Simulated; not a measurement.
How long does CCSD(T) take for Zn4H14O4?

Zn4H14O4 has 22 atoms, and is taken here as neutral and with spin multiplicity 1. A run at the CCSD(T)/def2-SVP level (250 basis functions) finished in 14 s, on one NVIDIA H100 GPU and 2 threads of an AMD EPYC 7R13 (Zen 3), building on an earlier run. Every run below took under a minute.

Neighbour distances include: Zn–Zn 2.70 to 2.72 Å, Zn–O 1.96 to 2.14 Å, Zn–H 1.54 to 1.84 Å, O–H 0.97 to 0.99 Å. No bond of normal length joins Zn4H12O4 and H2, which come within 2.12 Å. Single points, computed with an electronic-structure code. Settings: no search from other starts; started from an earlier run. Each one ran with one NVIDIA H100 GPU and 2 threads of an AMD EPYC 7R13 (Zen 3).

Method     Basis                      Energy (hartree)  Correlation energy (hartree)  HOMO–LUMO gap (eV)  Dipole (D)  Wall time  Notes
PBE-D4     def2-TZVP (400 functions)  −7425.67027       –                             4.66                1.89        13 s       also forces
r²SCAN-D4  def2-TZVP (400 functions)  −7426.88635       –                             5.34                –           16 s
HF         def2-TZVP (400 functions)  −7418.93989       –                             12.17               –           15 s
LC-ωPBE    def2-TZVP (400 functions)  −7426.01021       –                             11.38               –           13 s
PBE0-D4    def2-TZVP (400 functions)  −7425.75397       –                             6.68                2.01        15 s       also forces
ωB97M-V    def2-TZVP (400 functions)  −7426.55347       –                             10.34               –           17 s
MP2        def2-TZVP (400 functions)  −7421.73638       −2.79641                      –                   –           9.5 s      40 frozen orbitals
RPA@PBE    def2-TZVP (400 functions)  −7422.61470       −3.90301                      –                   –           10 s       40 frozen orbitals
CCSD(T)    def2-SVP (250 functions)   −7419.75857       −2.14760                      –                   –           14 s       40 frozen orbitals

No ratio to PBE-D4/def2-TZVP is drawn for the higher levels, because of different settings or a start from an earlier run.

The CCSD(T)/def2-SVP run was launched with:
    dft run in.yaml --threads 2 --pin off --events-out ev --progress --plain --max-ram 32768MiB --backend cuda --devices 0, --max-vram 18GiB

Each time is the wall time of a single run on a shared host, where other jobs can slow it. Other jobs may have used the GPU too. The times of the program are those of a development build of December 2026. The results hold for the settings shown, and need not be converged.
